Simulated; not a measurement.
# The cost of calculations on CH5BrSn

CH5BrSn has 8 atoms, and is taken here with a charge of +1 and with spin multiplicity 2. A run at the PBE0-D4/def2-TZVP level (159 basis functions) took 12 s, on 4 threads of an Arm Neoverse V1, building on an earlier run. Every run below took under a minute.

Neighbour distances: Sn–Br 2.53 Å, Sn–C 2.16 Å, Sn–H 1.73 Å, C–H 1.11 Å. Single points, computed with an electronic-structure code. Settings: def2-TZVP (159 functions); unrestricted; no search from other starts; core potential; started from an earlier run. Hardware for each run: 4 threads of an Arm Neoverse V1.
- PBE-D4: 4.9 s; energy −2828.81398 hartree
- r²SCAN-D4: 17 s; energy −2829.29768 hartree
- PBE0-D4: 12 s; energy −2828.91311 hartree

No ratio to PBE-D4 is drawn for r²SCAN-D4 or PBE0-D4, because of a start from an earlier run.

The PBE0-D4 run was launched with `dft run in.yaml --threads 4 --pin off --events-out ev --progress --plain --max-ram 3916MiB`.

Each time is the wall time of a single run on a host shared with other jobs, which makes it rough. The times of the program are those of a development build of December 2026. Results belong to these settings; their convergence is not shown here.
